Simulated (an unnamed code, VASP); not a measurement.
# Timings for AuC64: PBE and more

The system is a supercell of composition AuC64 with a charge of +1 per cell.

Cell: 65 atoms, edges of 7.108 Å, angles of 90°, 5.52 Å³ per atom. Single points with forces and populations, computed with the unnamed code. Settings: no spin polarisation. Each run used one NVIDIA H100 GPU and 2 threads of an AMD EPYC 7R13 (Zen 3).
- PBE (plane waves to 420 eV with PAW; 1×1×1 shifted mesh; symmetry off; also analysis of states): 4.4 s; gap 2.00 eV, largest force 0.100 eV/Å
- PBEsol (plane waves to 420 eV with PAW; 3×3×3 mesh): 8.8 s; gap 1.39 eV, largest force 0.629 eV/Å
- r²SCAN (plane waves to 500 eV with PAW; 1×1×1 shifted mesh; symmetry off; also analysis of states): 4.0 s; gap 2.18 eV, largest force 0.293 eV/Å

No ratio to PBE is drawn for r²SCAN, since the runs differ in settings.

The cell is the same as above. Single points with forces and stress, computed with VASP 6.6.1. Settings: plane waves to 520 eV with PAW (Au, C); a 1×1×1 k mesh; no spin polarisation. Each one ran with 1 MPI rank on an AMD EPYC (Zen 4).
- PBEsol: largest force 0.717 eV/Å
- HSE06 (PRECFOCK = Fast; also fields on a grid): largest force 0.733 eV/Å

The forces show that the atoms are well away from equilibrium.

Each step of the HSE06 run was launched with `mpirun -np 1 vasp_gam > vasp.out`.

Times are wall-clock times, each measured once on a host shared with other jobs, which makes it rough. Other jobs may have used the GPU too. The times of the unnamed code are those of a development build of December 2026. Gaps lie between the cell's highest filled and lowest empty level on the k mesh. The 1×1×1 mesh is coarse, and a denser one would cost more. The results hold for the settings shown, and need not be converged.
